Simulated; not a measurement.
# How long does r²SCAN take for C3H4BeO?

C3H4BeO has 9 atoms, and is taken here as neutral and with spin multiplicity 1. A run at the r²SCAN-D4/def2-SVP level (85 basis functions) finished in 2.9 s, on 1 thread of an Arm Neoverse V1. Every run below took under ten seconds.

Neighbour distances include: C–O 1.37 Å, C–C 1.32 to 1.52 Å, Be–O 1.46 Å, Be–C 1.72 to 1.90 Å. Single points, run with an electronic-structure code. Each run used 1 thread of an Arm Neoverse V1.

| Method | Basis | Energy (hartree) | Wall time | Notes |
| --- | --- | --- | --- | --- |
| r²SCAN-D4 | def2-SVP (85 functions) | −206.37432 | 2.9 s | no search from other starts |
| HF | STO-3G (29 functions) | −202.77399 | 0.30 s |  |

No ratio is drawn from the two times, since the runs differ in settings.

The r²SCAN-D4/def2-SVP run was launched with `dft run input.yaml --threads 1 --pin off --max-ram 2610MiB --events-out events.jsonl --progress --plain --runs-dir runs`.

Times are wall-clock times, each measured once on a host shared with other jobs, which makes it rough. The times of the program are those of a development build of December 2026. Unless noted, its times include a search for a lower state from other starts. The results hold for the settings shown, and need not be converged.
